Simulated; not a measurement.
Si2N2H8S at 3 levels of theory: results, times and hardware

Si2N2H8S (SMILES N[SiH2]N[SiH2]S) has 13 atoms, and is taken here as neutral and with spin multiplicity 1. A run at the CCSD(T)/def2-SVP level (122 basis functions) took 7.2 s, on 2 threads of an Intel Xeon 6975P-C (Granite Rapids). Every run below took under ten seconds.

Neighbour distances include: Si–S 2.17 Å, Si–N 1.73 to 1.75 Å, S–H 1.35 Å, Si–H 1.49 Å. Single points, computed with an electronic-structure code. Each run used 2 threads of an Intel Xeon 6975P-C (Granite Rapids).

Method   Basis                       Energy (hartree)  Correlation energy (hartree)  Wall time  Notes
MP2      def2-TZVPP (300 functions)  −1090.01852       −0.85349                      6.3 s      17 frozen orbitals
CCSD(T)  def2-SVP (122 functions)    −1089.42885       −0.75340                      7.2 s      17 frozen orbitals

No cost ratio is given, since the runs differ in settings.

Another geometry was used too. Neighbour distances include: Si–S 2.15 Å, Si–N 1.71 to 1.74 Å, S–H 1.32 Å, Si–H 1.46 to 1.47 Å. Single point, computed with an electronic-structure code. Settings: def2-SVP (122 functions); no search from other starts. r²SCAN-D4 took 1.4 s on 2 threads of an Intel Xeon 6975P-C (Granite Rapids). Result: energy −1091.05427 hartree, HOMO–LUMO gap 5.87 eV.

The CCSD(T)/def2-SVP run was launched with:
    dft run input.yaml --threads 2 --pin off --max-ram 5220MiB --events-out events.jsonl --progress --plain --runs-dir runs

Times are wall-clock times, each measured once on a shared host, where other jobs can slow it. The program was a development build of December 2026, and later builds may differ in speed. Unless noted, its times include a search for a lower state from other starts. Results belong to these settings; their convergence is not shown here.
